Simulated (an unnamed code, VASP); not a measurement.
# How long does r²SCAN take for BiOF?

The system is a crystal of composition BiOF. A run at the r²SCAN level (6 atoms, 7×7×4 k mesh) needed 7.2 min in VASP, with 1 MPI rank on an Intel Xeon Platinum 8375C (Ice Lake).

Starting cell: 6 atoms, space group P4/nmm, edges of 3.791, 3.791 and 6.253 Å, angles of 90°, 14.98 Å³ per atom. Relaxation of cell and atoms, run with the unnamed code. Settings: plane waves to 420 eV with PAW; a 6×6×4 k mesh; no spin polarisation; PBE. Result: relaxed volume 15.03 Å³/atom, gap 3.16 eV.

Another cell: 6 atoms, space group P4/nmm, edges of 3.727, 3.727 and 6.186 Å, angles of 90°, 14.32 Å³ per atom. Single point with forces, stress and fields on a grid, computed with VASP 6.6.1. Settings: plane waves to 660 eV with PAW (Bi_d, F, O); a 7×7×4 k mesh; no spin polarisation. r²SCAN took 7.2 min with 1 MPI rank on an Intel Xeon Platinum 8375C (Ice Lake). Result: gap 3.75 eV, pressure 2.0 GPa, largest force 0.328 eV/Å.

The time of r²SCAN includes a first step with PBE, which took 2.1 min.

Each step of the r²SCAN run was launched with `mpirun -np 1 vasp_std > vasp.out`.

Each time is the wall time of a single run on a shared host, where other jobs can slow it. The unnamed code was a development build of December 2026. Gaps are read on the k mesh, which can miss the band edges. The results hold for the settings shown, and need not be converged.
